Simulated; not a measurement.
What PBE and B3LYP cost for Ru3Al2

Ru3Al2 has 5 atoms, and is taken here as neutral and with spin multiplicity 3, which need not be its ground state. A run at the B3LYP-D4/def2-TZVP level (194 basis functions) needed 43 s, on 4 threads of an Arm Neoverse V1, building on an earlier run. Every run below took under five minutes.

Neighbour distances: Ru–Ru 2.28 to 3.63 Å, Ru–Al 2.45 to 2.57 Å, Al–Al 2.93 Å. Single points, run with an electronic-structure code. Settings: unrestricted; no search from other starts. Each one ran with 4 threads of an Arm Neoverse V1.

Method      Basis                      Energy (hartree)  Wall time  Notes
PBE-D4      def2-TZVP (194 functions)  −769.49177        30 s       core potential; started from an earlier run
r²SCAN-D4   def2-TZVP (194 functions)  −769.69420        70 s       core potential; started from an earlier run
HF          STO-3G (99 functions)      −13671.04111      55 s
B3LYP-D4    def2-TZVP (194 functions)  −769.72819        43 s       core potential; started from an earlier run
PBE0-D4     def2-TZVP (194 functions)  −769.32334        67 s       core potential; started from an earlier run
r²SCANh-D4  def2-TZVP (194 functions)  −769.59935        85 s       core potential; started from an earlier run

No ratio to PBE-D4/def2-TZVP is drawn for the higher levels, because of a start from an earlier run. ⟨S²⟩ of the unrestricted determinant reaches 8.29, against 2.00 for a pure spin state.

The B3LYP-D4/def2-TZVP run was launched with:
    dft run in.yaml --threads 4 --pin off --events-out ev --progress --plain --max-ram 4787MiB

Each time is the wall time of a single run on a shared host, where other jobs can slow it. The times of the program are those of a development build of December 2026. Results belong to these settings; their convergence is not shown here.
